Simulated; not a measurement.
How long does CCSD(T) take for Bi3Te?

Bi3Te has 4 atoms, and is taken here with a charge of +1 and with spin multiplicity 1. A run at the CCSD(T)/def2-SVP level (104 basis functions) took 7.0 s, on 4 threads of an Intel Xeon 6975P-C (Granite Rapids), building on an earlier run. Every run below took under ten seconds.

Neighbour distances: Bi–Bi 2.99 to 3.02 Å, Bi–Te 2.94 Å. Single points, computed with an electronic-structure code. Settings: no search from other starts; core potential. Each one ran with 4 threads of an Intel Xeon 6975P-C (Granite Rapids).

Method     Basis                      Energy (hartree)  Correlation energy (hartree)  HOMO–LUMO gap (eV)  Wall time  Notes
PBE-D4     def2-TZVP (200 functions)  −911.95973        –                             0.74                2.2 s      started from an earlier run
r²SCAN-D4  def2-TZVP (200 functions)  −912.26039        –                             0.92                3.7 s      started from an earlier run
PBE0-D4    def2-TZVP (200 functions)  −911.88134        –                             2.07                3.1 s
CCSD(T)    def2-SVP (104 functions)   −908.04306        −0.48822                      –                   7.0 s      16 frozen orbitals; started from an earlier run

No ratio to PBE-D4/def2-TZVP is drawn for r²SCAN-D4/def2-TZVP, PBE0-D4/def2-TZVP or CCSD(T)/def2-SVP, because of different settings or a start from an earlier run.

The CCSD(T)/def2-SVP run was launched with:
    dft run in.yaml --threads 4 --pin off --events-out ev --progress --plain --max-ram 8704MiB

Times are wall-clock times, each measured once on a shared host, where other jobs can slow it. The program was a development build of December 2026, and later builds may differ in speed. Results belong to these settings; their convergence is not shown here.
